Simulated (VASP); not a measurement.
# How long does r²SCAN take for GaSb3?

The system is a crystal of composition GaSb3. A relaxation of cell and atoms at the r²SCAN level (4 atoms, 5×5×5 k mesh) needed 2.8 min in VASP, with 1 MPI rank on an Intel Xeon. Every run below took under five minutes.

Starting cell: 4 atoms, space group Pm-3m, edges of 4.700 Å, angles of 90°, 25.96 Å³ per atom. Relaxations of cell and atoms, computed with VASP 6.6.1. Settings: a 5×5×5 k mesh; no spin polarisation.

| Method | Basis | Relaxed volume (Å³/atom) | Gap (eV) | Wall time | Hardware |
| --- | --- | --- | --- | --- | --- |
| PBE | PAW (Ga_d, Sb), 500 eV | 26.44 | none | 37 s | 1 MPI rank, AMD EPYC (Zen 5) |
| r²SCAN | PAW (Ga_d, Sb), 550 eV | 26.15 | none | 2.8 min | 1 MPI rank, Intel Xeon |

No ratio is drawn from the two times, since the runs differ in hardware and settings. The time of r²SCAN includes a first relaxation with PBE, which took 34 s.

Each step of the r²SCAN run was launched with `mpirun -np 1 vasp_std > vasp.out`.

Times are wall-clock times, each measured once on a shared host, where other jobs can slow it. Results belong to these settings; their convergence is not shown here.
